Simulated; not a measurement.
# What PBE and CCSD(T) cost for K4

K4 has 4 atoms, and is taken here as neutral and with spin multiplicity 1. A run at the CCSD(T)/def2-TZVPP level (132 basis functions) finished in 26 s, on 4 threads of an Arm Neoverse V1, building on an earlier run. Every run below took under a minute.

Neighbour distances: K–K 4.02 to 4.70 Å. Single points, computed with an electronic-structure code. Settings: no search from other starts. Each run used 4 threads of an Arm Neoverse V1.

| Method | Basis | Energy (hartree) | Correlation energy (hartree) | HOMO–LUMO gap (eV) | Wall time | Notes |
| --- | --- | --- | --- | --- | --- | --- |
| BLYP | def2-TZVP (132 functions) | −2399.67250 | – | 0.35 | 2.7 s | started from an earlier run |
| PBE | def2-TZVP (132 functions) | −2398.81881 | – | 0.40 | 2.4 s | started from an earlier run |
| B97M-V | def2-TZVP (132 functions) | −2399.08265 | – | 0.32 | 11 s | started from an earlier run |
| r²SCAN | def2-TZVP (132 functions) | −2399.52582 | – | 0.57 | 6.0 s | started from an earlier run; also forces |
| HF | 6-31G (108 functions) | −2396.47430 | – | 3.04 | 1.0 s |  |
| HSE06 | def2-TZVP (132 functions) | −2398.97444 | – | 0.57 | 3.3 s | started from an earlier run |
| PBE0 | def2-TZVP (132 functions) | −2399.00593 | – | 1.15 | 3.6 s | started from an earlier run |
| ωB97M-V | def2-TZVP (132 functions) | −2399.57323 | – | 2.95 | 15 s | started from an earlier run |
| MP2 | def2-TZVP (132 functions) | −2397.28838 | −0.67998 | – | 2.0 s | 20 frozen orbitals; started from an earlier run |
| RPA@PBE | def2-TZVP (132 functions) | −2397.66089 | −1.07303 | – | 4.0 s | 20 frozen orbitals; started from an earlier run |
| CCSD(T) | def2-TZVPP (132 functions) | −2397.35446 | −0.74605 | – | 26 s | 20 frozen orbitals; started from an earlier run |

No ratio to PBE/def2-TZVP is drawn for the higher levels, because of different settings or a start from an earlier run.

The CCSD(T)/def2-TZVPP run was launched with `dft run in.yaml --threads 4 --pin off --events-out ev --progress --plain --max-ram 3916MiB`.

Times are wall-clock times, each measured once on a host shared with other jobs, which makes it rough. The program was a development build of December 2026, and later builds may differ in speed. The results hold for the settings shown, and need not be converged.
